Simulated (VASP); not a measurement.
# Timings for CaCuSeS: PBE and HSE06

The system is a crystal of composition CaCuSeS. A run at the HSE06 level (8 atoms, 3×3×1 k mesh) finished in 16 min in VASP, with 1 MPI rank on an AMD EPYC (Zen 4).

Cell: 8 atoms, space group P4/nmm, edges of 4.175, 4.175 and 9.138 Å, angles of 90°, 19.91 Å³ per atom. Single points with forces and stress, run with VASP 6.6.1. Settings: no spin polarisation.

| Method | Basis | k mesh | Gap (eV) | Pressure (GPa) | Largest force (eV/Å) | Wall time | Hardware | Notes |
| --- | --- | --- | --- | --- | --- | --- | --- | --- |
| PBE | PAW (Ca_sv, Cu, S, Se), 600 eV | 8×8×4 | none | 10.8 | 3.358 | 4.8 min | 1 MPI rank, Intel Xeon (Emerald Rapids) |  |
| HSE06 | PAW (Ca_sv, Cu, S, Se), 520 eV | 3×3×1 | none | 10.6 | 4.005 | 16 min | 1 MPI rank, AMD EPYC (Zen 4) | also fields on a grid |

No ratio is drawn from the two times, since the runs differ in hardware and settings. The forces show that the atoms are well away from equilibrium. The time of HSE06 includes a first step with PBE, which took 32 s.

Each step of the HSE06 run was launched with `mpirun -np 1 vasp_std > vasp.out`.

Each time is the wall time of a single run on a host shared with other jobs, which makes it rough. The 3×3×1 mesh is coarse, and a denser one would cost more. Results belong to these settings; their convergence is not shown here.
